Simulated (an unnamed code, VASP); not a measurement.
# Timings for PdS2: r²SCAN

The system is a crystal of composition PdS2. A relaxation of cell and atoms at the r²SCAN+rVV10 level (6 atoms, 6×6×4 k mesh) took 1.7 min in the unnamed code, on 2 threads of an Arm Neoverse V2.

Starting cell: 6 atoms, space group C2/c, edges of 4.966, 4.966 and 5.655 Å, angles of 99.6°, 99.6° and 119.6°, 19.07 Å³ per atom. Relaxation of cell and atoms, run with the unnamed code. Settings: plane waves to 500 eV with PAW; a 6×6×4 k mesh; no spin polarisation. r²SCAN+rVV10 took 1.7 min on 2 threads of an Arm Neoverse V2. Result: relaxed volume 19.28 Å³/atom, no gap.

The cell is the same as at the start above. Single point with forces and stress, run with VASP 6.6.1. Settings: plane waves to 500 eV with PAW (Pd, S); a 6×6×4 k mesh; no spin polarisation; PBEsol. Result: no gap, pressure −0.1 GPa, largest force 0.081 eV/Å.

The r²SCAN+rVV10 run was launched with `dft run input.yaml --threads 2 --pin off --max-ram 2211MiB --backend cpu --events-out ev --progress --plain --runs-dir out`.

Each time is the wall time of a single run on a shared host, where other jobs can slow it. The times of the unnamed code are those of a development build of December 2026. Results belong to these settings; their convergence is not shown here.
